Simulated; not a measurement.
# Timings for Zn3Se3: PBE, PBE0 and more

Zn3Se3 has 6 atoms, and is taken here with a charge of +1 and with spin multiplicity 2. A run at the PBE0-D4/def2-SVP level (189 basis functions) took 22 s, on 4 threads of an Arm Neoverse V2. Every run below took under a minute.

Neighbour distances: Zn–Se 2.31 Å, Zn–Zn 2.85 Å. Single points, run with an electronic-structure code. Settings: def2-SVP (189 functions); unrestricted; no search from other starts. Each run used 4 threads of an Arm Neoverse V2.

| Method | Energy (hartree) | Wall time | Notes |
| --- | --- | --- | --- |
| PBE-D4 | −12539.26531 | 7.5 s | started from an earlier run |
| HF | −12531.28001 | 13 s | started from an earlier run |
| PBE0-D4 | −12539.56134 | 22 s |  |

No ratio to PBE-D4 is drawn for PBE0-D4, since the runs differ in settings.

The PBE0-D4 run was launched with `dft run in.yaml --threads 4 --pin off --events-out ev --progress --plain --max-ram 4787MiB`.

Each time is the wall time of a single run on a shared host, where other jobs can slow it. The program was a development build of December 2026, and later builds may differ in speed. The results hold for the settings shown, and need not be converged.
